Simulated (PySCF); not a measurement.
# How long does PBE0 take for C3H6BF2N?

C3H6BF2N (SMILES [BH3-][N+]#CCC(F)F) has 13 atoms, and is taken here as neutral and with spin multiplicity 1. An NMR calculation at the PBE0/pcSseg-1 level (149 basis functions) needed 14 s in PySCF, on 1 thread of an Arm Neoverse V1. Every run below took under a minute.

Neighbour distances include: C–F 1.35 Å, C–N 1.15 Å, B–N 1.45 Å, C–C 1.44 to 1.53 Å. NMR calculations, run with PySCF 2.14.0 (with in-house routines). Settings: density fitting. Each one ran with 1 thread of an Arm Neoverse V1.

| Method | Basis | Mean C shielding (ppm) | Mean H shielding (ppm) | HOMO–LUMO gap (eV) | Wall time | Notes |
| --- | --- | --- | --- | --- | --- | --- |
| LC-ωPBE | 6-31G* (110 functions) | 119.8 | 29.46 | 12.04 | 16 s |  |
| PBE0 | pcSseg-1 (149 functions) | 101.4 | 28.63 | 6.96 | 14 s | also field gradients |

No cost ratio is given, since the runs differ in settings.

Each time is the wall time of a single run on a shared host, where other jobs can slow it. The results hold for the settings shown, and need not be converged.
